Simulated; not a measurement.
# C3H8GeSi at 3 levels of theory: results, times and hardware

C3H8GeSi (SMILES [SiH3]CC#[C][GeH3]) has 13 atoms, and is taken here as neutral and with spin multiplicity 1. A run at the CCSD(T)/def2-SVP level (132 basis functions) took 32 s, on 2 threads of an Arm Neoverse V2. Every run below took under a minute.

Neighbour distances include: Ge–C 1.89 Å, Si–C 1.90 Å, C–C 1.22 to 1.45 Å, Ge–H 1.54 Å. Single points, run with an electronic-structure code. Hardware for each run: 2 threads of an Arm Neoverse V2.

| Method | Basis | Energy (hartree) | Correlation energy (hartree) | Wall time | Notes |
| --- | --- | --- | --- | --- | --- |
| MP2 | def2-TZVPP (295 functions) | −2483.41869 | −0.86241 | 12 s | 17 frozen orbitals |
| CCSD(T) | def2-SVP (132 functions) | −2482.86538 | −0.80558 | 32 s | 17 frozen orbitals |

No cost ratio is given, since the runs differ in settings.

Another geometry was used too. Neighbour distances include: Ge–C 1.88 Å, Si–C 1.92 Å, C–C 1.21 to 1.44 Å, Ge–H 1.49 Å. Single point, computed with an electronic-structure code. Settings: def2-SVP (132 functions); no search from other starts. r²SCAN-D4 took 2.8 s on 2 threads of an Arm Neoverse V2. Result: energy −2485.00457 hartree, HOMO–LUMO gap 6.23 eV.

The CCSD(T)/def2-SVP run was launched with `dft run input.yaml --threads 2 --pin off --max-ram 5220MiB --events-out events.jsonl --progress --plain --runs-dir runs`.

Times are wall-clock times, each measured once on a host shared with other jobs, which makes it rough. The program was a development build of December 2026, and later builds may differ in speed. Unless noted, its times include a search for a lower state from other starts. Results belong to these settings; their convergence is not shown here.
